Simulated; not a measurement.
C7H6: results and run times by method

C7H6 (SMILES C#CC1C=CC=C1) has 13 atoms, and is taken here as neutral and with spin multiplicity 1. A run at the B2PLYP/def2-TZVPP level needed 6.2 s, on 4 threads of an Intel Xeon Platinum 8488C (Sapphire Rapids). Every run below took under ten seconds.

Neighbour distances: C–C 1.20 to 1.51 Å, C–H 1.06 to 1.10 Å. Single points, computed with an electronic-structure code. Settings: def2-TZVPP. Hardware for each run: 4 threads of an Intel Xeon Platinum 8488C (Sapphire Rapids).

Method     Energy (hartree)  Wall time  Notes
LDA        −267.82924        1.3 s
PBE-D4     −269.99090        1.9 s
r²SCAN-D4  −270.17463        3.0 s
B3LYP-D4   −270.36345        2.5 s
PBE0-D4    −270.01492        2.4 s
ωB97M-V    −270.22881        5.9 s
B2PLYP     −270.09793        6.2 s      7 frozen orbitals

On like hardware and at like settings, r²SCAN-D4 took about 1.5 times as long as PBE-D4, ωB97M-V about 3.1 times and B2PLYP about 3.2 times.

The B2PLYP run was launched with:
    dft run input.yaml --threads 4 --pin off --max-ram 10240MiB --backend cpu --events-out ev --progress --plain --runs-dir out

Each time is the wall time of a single run on a shared host, where other jobs can slow it. The program was a development build of December 2026, and later builds may differ in speed. Unless noted, its times include a search for a lower state from other starts. The results hold for the settings shown, and need not be converged.
